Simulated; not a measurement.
CrNi2: results and run times by method

The system is a crystal of composition CrNi2. A run at the r²SCAN level (6 atoms, 6×6×6 k mesh) took 55 s, on 1 thread of an Arm Neoverse V2.

Cell: 6 atoms, space group Fd-3m, edges of 4.689 Å, angles of 60°, 12.15 Å³ per atom. Single points with forces and stress, computed with an electronic-structure code.

Method  Basis        k mesh    Gap (eV)  Pressure (GPa)  Net moment (μB)  Wall time  Hardware                   Notes
PBE     PAW, 420 eV  10×10×10  none      −12.8           –                14 s       1 thread, Arm Neoverse V1  no spin polarisation
r²SCAN  PAW, 500 eV  6×6×6     none      −0.9            9.68             55 s       1 thread, Arm Neoverse V2  spin-polarised; also populations

No cost ratio is given, since the runs differ in hardware and settings.

The r²SCAN run was launched with:
    dft run input.yaml --threads 1 --pin off --max-ram 3072MiB --backend cpu --events-out ev --progress --plain --runs-dir out

Each time is the wall time of a single run on a shared host, where other jobs can slow it. The program was a development build of December 2026, and later builds may differ in speed. Some runs may not have reached the lowest state. Results belong to these settings; their convergence is not shown here.
